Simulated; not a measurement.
# The cost of calculations on CH3AlF2Se

CH3AlF2Se has 8 atoms, and is taken here with a charge of +1 and with spin multiplicity 2. A run at the PBE0/def2-TZVPD level (244 basis functions) needed 17 s, on 2 threads of an Arm Neoverse V2.

Neighbour distances: Al–Se 2.27 Å, C–Se 1.97 Å, Al–F 1.65 to 1.66 Å, C–H 1.10 Å. Single point, run with an electronic-structure code. Settings: def2-TZVPD (244 functions); unrestricted. PBE0 took 17 s on 2 threads of an Arm Neoverse V2. Result: energy −2882.90790 hartree.

Another geometry was used too. Neighbour distances: Al–Se 2.28 Å, C–Se 1.97 Å, Al–F 1.64 Å, C–H 1.09 Å. Single point with forces, run with an electronic-structure code. Settings: def2-SVPD (155 functions); restricted open-shell. r²SCANh took 15 s on 4 threads of an Arm Neoverse V1. Result: energy −2882.73028 hartree.

The PBE0/def2-TZVPD run was launched with `dft run input.yaml --threads 2 --pin off --max-ram 5220MiB --events-out events.jsonl --progress --plain --runs-dir runs`.

Times are wall-clock times, each measured once on a shared host, where other jobs can slow it. The times of the program are those of a development build of December 2026. Unless noted, its times include a search for a lower state from other starts. The results hold for the settings shown, and need not be converged.
